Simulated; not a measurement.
# How long does HSE06 take for Sr17Ca10Ti27O81?

The system is a periodic cell of composition Sr17Ca10Ti27O81. A run at the HSE06 level (135 atoms, 1×1×1 k mesh) finished in 86 s, on one NVIDIA GB300 GPU and 8 threads of an Arm Neoverse V2. Every run below took under five minutes.

Cell: 135 atoms, space group P1, edges of 11.606 Å, angles of 90°, 11.58 Å³ per atom. Single point with forces, populations and analysis of states, computed with an electronic-structure code. Settings: plane waves to 420 eV with PAW; a 1×1×1 k mesh; no spin polarisation. HSE06 took 86 s on one NVIDIA GB300 GPU and 8 threads of an Arm Neoverse V2. Result: gap 3.64 eV, largest force 0.229 eV/Å.

Starting cell: 135 atoms, space group P1, edges of 11.617 Å, angles of 90°, 11.61 Å³ per atom. Relaxation of the atoms and part of the cell, run with an electronic-structure code. Further output: populations. Settings: plane waves to 420 eV with PAW; a 1×1×1 shifted k mesh; no spin polarisation. PBEsol took 44 s on one NVIDIA GB300 GPU and 8 threads of an Arm Neoverse V2. Result: relaxed volume 11.58 Å³/atom, gap 2.82 eV.

The HSE06 run was launched with `dft run in.yaml --threads 8 --pin off --max-ram 118750MiB --runs-dir r --events-out ev --progress --plain --backend cuda --devices 0,`.

Times are wall-clock times, each measured once on a host shared with other jobs, which makes it rough. Other jobs may have used the GPU too. The times of the program are those of a development build of December 2026. Gaps are read on the k mesh, which can miss the band edges. The results hold for the settings shown, and need not be converged.
